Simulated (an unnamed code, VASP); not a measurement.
# BaCo2P2 at 2 levels of theory: results, times and hardware

The system is a crystal of composition BaCo2P2. A relaxation at fixed volume at the r²SCAN level (5 atoms, 14×14×14 k mesh) needed 6.0 min in the unnamed code, on 4 threads of an Arm Neoverse V1.

Starting cell: 5 atoms, space group I4/mmm, edges of 6.769 Å, angles of 147.4°, 147.4° and 46.7°, 17.92 Å³ per atom. Relaxation at fixed volume, run with the unnamed code. Further output: populations. Settings: plane waves to 500 eV with PAW; a 14×14×14 k mesh; spin-polarised. r²SCAN took 6.0 min on 4 threads of an Arm Neoverse V1. Result: no gap, net moment 1.05 μB.

Another cell: 5 atoms, space group I4/mmm, edges of 6.712 Å, angles of 148.4°, 148.4° and 45.3°, 16.55 Å³ per atom. Single point with forces, stress and field gradients, computed with VASP 6.6.1. Settings: plane waves to 520 eV with PAW (Ba_sv, Co, P); a 16×16×16 k mesh; no spin polarisation; LDA. Result: no gap, pressure 1.1 GPa, largest force 0.091 eV/Å.

The r²SCAN run was launched with `dft run input.yaml --threads 4 --pin off --max-ram 10240MiB --backend cpu --events-out ev --progress --plain --runs-dir out`.

Times are wall-clock times, each measured once on a shared host, where other jobs can slow it. The times of the unnamed code are those of a development build of December 2026. With spin, its times can include a search for a lower state. The results hold for the settings shown, and need not be converged.
